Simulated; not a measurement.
Timings for ScB3N4: PBE, HSE06 and more

The system is a crystal of composition ScB3N4. A run at the HSE06 level (8 atoms, 6×6×2 k mesh) finished in 35 s, on 4 threads of an Arm Neoverse V2. Every run below took under a minute.

Cell: 8 atoms, space group P3m1, edges of 2.728, 2.728 and 9.466 Å, angles of 90°, 90° and 120°, 7.62 Å³ per atom. Single points with forces, stress and bands on a path, run with an electronic-structure code. Settings: no spin polarisation. Hardware for each run: 4 threads of an Arm Neoverse V2.

Method  Basis        k mesh   Gap (eV)  Pressure (GPa)  Largest force (eV/Å)  Wall time  Notes
PBE     PAW, 420 eV  12×12×4  1.59      3.5             0.209                 4.5 s
r²SCAN  PAW, 500 eV  12×12×4  1.83      0.0             0.002                 8.5 s      also fields on a grid
HSE06   PAW, 420 eV  6×6×2    2.67      −2.6            0.392                 35 s
PBE0    PAW, 420 eV  6×6×2    3.41      −2.6            0.420                 35 s

No ratio to PBE is drawn for r²SCAN, HSE06 or PBE0, since the runs differ in settings.

Starting cell: 8 atoms, space group P3m1, edges of 2.739, 2.739 and 9.507 Å, angles of 90°, 90° and 120°, 7.72 Å³ per atom. Relaxation of cell and atoms, computed with an electronic-structure code. Settings: plane waves to 500 eV with PAW; a 12×12×4 k mesh; no spin polarisation. r²SCAN took 31 s on 4 threads of an Arm Neoverse V2. Result: relaxed volume 7.62 Å³/atom, gap 1.83 eV.

The HSE06 run was launched with:
    dft run input.yaml --threads 4 --pin off --max-ram 6451MiB --backend cpu --events-out ev --progress --plain --runs-dir out

Times are wall-clock times, each measured once on a host shared with other jobs, which makes it rough. The times of the program are those of a development build of December 2026. Gaps are read on the k mesh, which can miss the band edges. The results hold for the settings shown, and need not be converged.
